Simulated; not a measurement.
# CHFNaSi: results and run times by method

CHFNaSi (SMILES [CH]=[Si](F)[Na]) has 5 atoms, and is taken here as neutral and with spin multiplicity 2. A run at the r²SCAN-D4/def2-SVP level (66 basis functions) took 4.8 s, on 1 thread of an Arm Neoverse V1. Every run below took under ten seconds.

Neighbour distances: Na–Si 2.75 Å, Si–F 1.68 Å, Si–C 1.73 Å, C–H 1.08 Å. Single points, run with an electronic-structure code. Settings: unrestricted. Each run used 1 thread of an Arm Neoverse V1.

| Method | Basis | Energy (hartree) | Wall time | Notes |
| --- | --- | --- | --- | --- |
| r²SCAN-D4 | def2-SVP (66 functions) | −589.88926 | 4.8 s | no search from other starts |
| HF | STO-3G (29 functions) | −581.31365 | 0.44 s |  |

No ratio is drawn from the two times, since the runs differ in settings. ⟨S²⟩ of the unrestricted determinant reaches 1.39, against 0.75 for a pure spin state.

The r²SCAN-D4/def2-SVP run was launched with `dft run input.yaml --threads 1 --pin off --max-ram 2610MiB --events-out events.jsonl --progress --plain --runs-dir runs`.

Times are wall-clock times, each measured once on a host shared with other jobs, which makes it rough. The times of the program are those of a development build of December 2026. Unless noted, its times include a search for a lower state from other starts. The results hold for the settings shown, and need not be converged.
